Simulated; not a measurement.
MgGa11HO18 at 3 levels of theory: results, times and hardware

The system is a supercell of composition MgGa11HO18 with a charge of −1 per cell. A run at the HSE06 level (31 atoms, 1×1×1 shifted k mesh) needed 79 s, on 8 threads of an Arm Neoverse V1, building on an earlier run.

Cell: 31 atoms, edges of 9.250, 5.877 and 6.416 Å, angles of 103.3°, 103.9° and 90°, 10.61 Å³ per atom. Single points with forces, computed with an electronic-structure code. Settings: a 1×1×1 shifted k mesh; spin-polarised; total moment held. Each one ran with 8 threads of an Arm Neoverse V1.

Method  Basis                         Gap (eV)  Largest force (eV/Å)  Net moment (μB)  Wall time  Notes
PBE     PAW (an earlier set), 550 eV  0.12      0.029                 1.00             7.6 s
r²SCAN  PAW (an earlier set), 500 eV  0.17      0.310                 1.00             12 s
HSE06   PAW (an earlier set), 420 eV  0.66      0.513                 1.00             79 s       started from an earlier run; also populations, field gradients and analysis of states

No ratio to PBE is drawn for r²SCAN or HSE06, since the runs differ in settings. At one k point in this cell, the results of HSE06 may be off.

The HSE06 run was launched with:
    dft run input.yaml --threads 8 --pin off --max-ram 18841MiB --backend cpu --events-out ev --progress --plain --runs-dir out

Each time is the wall time of a single run on a host shared with other jobs, which makes it rough. The program was a development build of December 2026, and later builds may differ in speed. With spin, its times can include a search for a lower state. Gaps lie between the cell's highest filled and lowest empty level on the k mesh. The 1×1×1 mesh is coarse, and a denser one would cost more. Results belong to these settings; their convergence is not shown here.
